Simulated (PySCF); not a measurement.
C7H10 at 3 levels of theory: results, times and hardware

C7H10 (SMILES C=CC1CC12CC2) has 17 atoms, and is taken here as neutral and with spin multiplicity 1. A TDDFT calculation at the PBE0/def2-SVPD level (220 basis functions) needed 36 s in PySCF, on 1 thread of an Arm Neoverse V2. Every run below took under a minute.

Neighbour distances: C–C 1.32 to 1.53 Å, C–H 1.08 Å. TDDFT calculations with polarisability, run with PySCF 2.14.0 (with in-house routines). Settings: def2-SVPD (220 functions); density fitting.

Method     Lowest singlet excitation (eV)  HOMO–LUMO gap (eV)  Wall time  Hardware                   Notes
revPBE     6.04                            5.14                57 s       1 thread, Arm Neoverse V2  6 singlets and 5 triplets
BHandHLYP  7.05                            9.14                42 s       1 thread, Arm Neoverse N1  3 singlets and 2 triplets; Tamm–Dancoff
PBE0       6.68                            7.21                36 s       1 thread, Arm Neoverse V2  6 singlets and 2 triplets

No ratio to revPBE is drawn for BHandHLYP or PBE0, since the runs differ in hardware or settings.

Times are wall-clock times, each measured once on a host shared with other jobs, which makes it rough. The results hold for the settings shown, and need not be converged.
